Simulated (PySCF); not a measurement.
# N2SeO2: results and run times by method

N2SeO2 (SMILES N#N.O=[Se]=O) has 5 atoms, and is taken here as neutral and with spin multiplicity 1. An NMR calculation at the PBE0/pcSseg-2 level (207 basis functions) took 24 s in PySCF, on 1 thread of an Arm Neoverse V2.

Neighbour distances: Se–O 1.61 Å, N–N 1.10 Å. No bond of normal length joins SeO2 and N2, which come within 3.23 Å. TDDFT calculation with polarisability, computed with PySCF 2.14.0 (with in-house routines). Settings: def2-SVPD (127 functions); density fitting. CAM-B3LYP (6 singlets and 2 triplets) took 15 s on 1 thread of an Arm Neoverse V2. Result: lowest singlet excitation 3.18 eV, HOMO–LUMO gap 7.62 eV.

The geometry is the same as above. NMR calculation with field gradients, run with PySCF 2.14.0 (with in-house routines). Settings: pcSseg-2 (207 functions); density fitting. PBE0 took 24 s on 1 thread of an Arm Neoverse V2. Result: HOMO–LUMO gap 5.05 eV.

Times are wall-clock times, each measured once on a shared host, where other jobs can slow it. Results belong to these settings; their convergence is not shown here.
